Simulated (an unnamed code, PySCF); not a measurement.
# How long does CCSD(T) take for C4H8F2O?

C4H8F2O (SMILES CC(C)(O)C(F)F) has 15 atoms, and is taken here as neutral and with spin multiplicity 1. A run at the CCSD(T)/def2-SVP level (138 basis functions) needed 16 s in the unnamed code, on 4 threads of an Intel Xeon Platinum 8375C (Ice Lake).

Neighbour distances include: C–F 1.36 to 1.38 Å, C–O 1.42 Å, C–C 1.53 to 1.54 Å, O–H 0.98 Å. Single points, computed with the unnamed code. Each run used 4 threads of an Intel Xeon Platinum 8375C (Ice Lake).
- MP2 (def2-TZVPP, 329 functions; 7 frozen orbitals): 5.4 s; energy −431.48021 hartree, correlation energy −1.42899 hartree
- CCSD(T) (def2-SVP, 138 functions; 7 frozen orbitals): 16 s; energy −430.74568 hartree, correlation energy −1.20797 hartree

No ratio is drawn from the two times, since the runs differ in settings.

Another geometry was used too. Neighbour distances include: C–F 1.35 to 1.36 Å, C–O 1.41 Å, C–C 1.53 to 1.54 Å, O–H 0.97 Å. NMR calculation with field gradients and fields on a grid, run with PySCF 2.14.0 (with in-house routines). Settings: pcSseg-1 (159 functions); density fitting; PBE0. Result: mean C shielding 124.5 ppm, mean H shielding 29.87 ppm, HOMO–LUMO gap 9.29 eV.

Neighbour distances include: C–F 1.35 to 1.36 Å, C–O 1.41 Å, C–C 1.53 to 1.54 Å, O–H 0.97 Å. Single point, run with the unnamed code. Settings: def2-SVP (138 functions); no search from other starts. r²SCAN-D4 took 1.3 s on 4 threads of an Intel Xeon Platinum 8375C (Ice Lake). Result: energy −431.61187 hartree.

The CCSD(T)/def2-SVP run was launched with `dft run input.yaml --threads 4 --pin off --max-ram 7830MiB --events-out events.jsonl --progress --plain --runs-dir runs`.

Times are wall-clock times, each measured once on a shared host, where other jobs can slow it. The unnamed code was a development build of December 2026, and later builds may differ in speed. Unless noted, its times include a search for a lower state from other starts. Results belong to these settings; their convergence is not shown here.
